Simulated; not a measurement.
# How long does r²SCAN take for CsMgBr3?

The system is a periodic cell of composition CsMgBr3. A relaxation of cell and atoms at the r²SCAN+rVV10 level (10 atoms, 4×4×4 k mesh) needed 55 s, on 4 threads of an Arm Neoverse V1. Every run below took under a minute.

Starting cell: 10 atoms, edges of 7.546 Å, angles of 60°, 30.38 Å³ per atom. Relaxation of cell and atoms, run with an electronic-structure code. Settings: plane waves to 500 eV with PAW; a 4×4×4 k mesh; no spin polarisation. r²SCAN+rVV10 took 55 s on 4 threads of an Arm Neoverse V1. Result: relaxed volume 30.52 Å³/atom, gap 3.51 eV.

Starting cell: 10 atoms, space group R3c, edges of 7.832 Å, angles of 58.7°, 32.98 Å³ per atom. Relaxation of cell and atoms, run with an electronic-structure code. Further output: fields on a grid. Settings: plane waves to 420 eV with PAW; a 4×4×4 k mesh; no spin polarisation. PBEsol took 50 s on 4 threads of an Arm Neoverse V1. Result: relaxed volume 30.38 Å³/atom, gap 2.65 eV.

The r²SCAN+rVV10 run was launched with `dft run input.yaml --threads 4 --pin off --max-ram 4608MiB --backend cpu --events-out ev --progress --plain --runs-dir out`.

Each time is the wall time of a single run on a shared host, where other jobs can slow it. The program was a development build of December 2026, and later builds may differ in speed. Gaps are read on the k mesh, which can miss the band edges. Results belong to these settings; their convergence is not shown here.
